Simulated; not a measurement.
How long does CCSD(T) take for Be6O5?

Be6O5 has 11 atoms, and is taken here with a charge of +1 and with spin multiplicity 2. A run at the CCSD(T)/def2-SVP level (124 basis functions) took 1.8 min, on 4 threads of an Arm Neoverse V2, building on an earlier run. Every run below took under five minutes.

Neighbour distances: Be–O 1.39 to 1.54 Å. Single points, computed with an electronic-structure code. Settings: unrestricted; no search from other starts; started from an earlier run. Each run used 4 threads of an Arm Neoverse V2.

Method     Basis                      Energy (hartree)  Correlation energy (hartree)  Wall time  Notes
PBE-D4     def2-TZVP (269 functions)  −464.54284        –                             5.5 s      also forces
revPBE-D4  def2-TZVP (269 functions)  −464.98295        –                             4.8 s
B97M-V     def2-TZVP (269 functions)  −465.14213        –                             21 s
r²SCAN-D4  def2-TZVP (269 functions)  −464.89361        –                             9.0 s
HF         def2-TZVP (269 functions)  −462.73013        –                             4.9 s
PBE0-D4    def2-TZVP (269 functions)  −464.56508        –                             8.0 s
MP2        def2-TZVP (269 functions)  −464.25398        −1.52385                      7.5 s      5 frozen orbitals
CCSD(T)    def2-SVP (124 functions)   −463.22286        −1.08160                      1.8 min    5 frozen orbitals

No ratio to PBE-D4/def2-TZVP is drawn for the higher levels, since the runs differ in settings.

The CCSD(T)/def2-SVP run was launched with:
    dft run in.yaml --threads 4 --pin off --events-out ev --progress --plain --max-ram 4787MiB

Each time is the wall time of a single run on a host shared with other jobs, which makes it rough. The program was a development build of December 2026, and later builds may differ in speed. Results belong to these settings; their convergence is not shown here.
